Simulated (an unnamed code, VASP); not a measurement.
Timings for PbSnSe2: PBE, HSE06 and more

The system is a crystal of composition PbSnSe2. A run at the HSE06 level (4 atoms, 4×4×2 k mesh) needed 28 min in VASP, with 1 MPI rank on an Intel Xeon.

Cell: 4 atoms, space group P4/mmm, edges of 4.308, 4.308 and 6.115 Å, angles of 90°, 28.37 Å³ per atom. Single points with forces and stress, computed with VASP 6.6.1. Settings: no spin polarisation.

Method  Basis                         k mesh  Gap (eV)  Pressure (GPa)  Wall time  Hardware                                               Notes
PBE     PAW (Pb_d, Se, Sn_d), 520 eV  4×4×4   0.06      0.8             34 s       1 MPI rank, Intel Xeon Platinum 8259CL (Cascade Lake)
r²SCAN  PAW (Pb_d, Se, Sn_d), 520 eV  4×4×4   0.07      −0.2            1.7 min    1 MPI rank, Intel Xeon Platinum 8259CL (Cascade Lake)
HSE06   PAW (Pb_d, Se, Sn_d), 400 eV  4×4×2   0.12      0.1             28 min     1 MPI rank, Intel Xeon                                 also fields on a grid

With matching settings and hardware, r²SCAN took about 3.1 times as long as PBE. No ratio to PBE is drawn for HSE06, since the runs differ in hardware and settings. The times of r²SCAN and HSE06 include a first step with PBE, which took 28 s and 15 s.

Starting cell: 4 atoms, space group P4/mmm, edges of 4.335, 4.335 and 6.157 Å, angles of 90°, 28.93 Å³ per atom. Relaxation of cell and atoms, run with the unnamed code. Settings: plane waves to 500 eV with PAW; a 6×6×4 k mesh; no spin polarisation; r²SCAN. Result: relaxed volume 28.37 Å³/atom, gap 0.06 eV.

Each step of the HSE06 run was launched with:
    mpirun -np 1 vasp_std > vasp.out

Times are wall-clock times, each measured once on a host shared with other jobs, which makes it rough. Gaps are read on the k mesh, which can miss the band edges. The results hold for the settings shown, and need not be converged.
